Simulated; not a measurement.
# What PBE and r²SCAN cost for K2S2O7

The system is a periodic cell of composition K2S2O7. A run at the r²SCAN level (22 atoms, 4×4×3 k mesh) took 1.8 min, on 1 thread of an Arm Neoverse V1. Every run below took under five minutes.

Cell: 22 atoms, space group C2/c, edges of 7.122, 7.122 and 7.262 Å, angles of 93.4°, 93.4° and 61.4°, 14.67 Å³ per atom. Single points with forces, stress, populations and field gradients, computed with an electronic-structure code. Settings: a 4×4×3 k mesh; no spin polarisation. Each one ran with 1 thread of an Arm Neoverse V1.

| Method | Basis | Gap (eV) | Pressure (GPa) | Largest force (eV/Å) | Wall time |
| --- | --- | --- | --- | --- | --- |
| PBE | PAW, 420 eV | 5.72 | 5.8 | 1.120 | 54 s |
| r²SCAN | PAW, 500 eV | 6.38 | 1.3 | 0.360 | 1.8 min |

No ratio is drawn from the two times, since the runs differ in settings.

The r²SCAN run was launched with `dft run input.yaml --threads 1 --pin off --max-ram 2560MiB --backend cpu --events-out ev --progress --plain --runs-dir out`.

Each time is the wall time of a single run on a host shared with other jobs, which makes it rough. The program was a development build of December 2026, and later builds may differ in speed. Gaps are read on the k mesh, which can miss the band edges. Results belong to these settings; their convergence is not shown here.
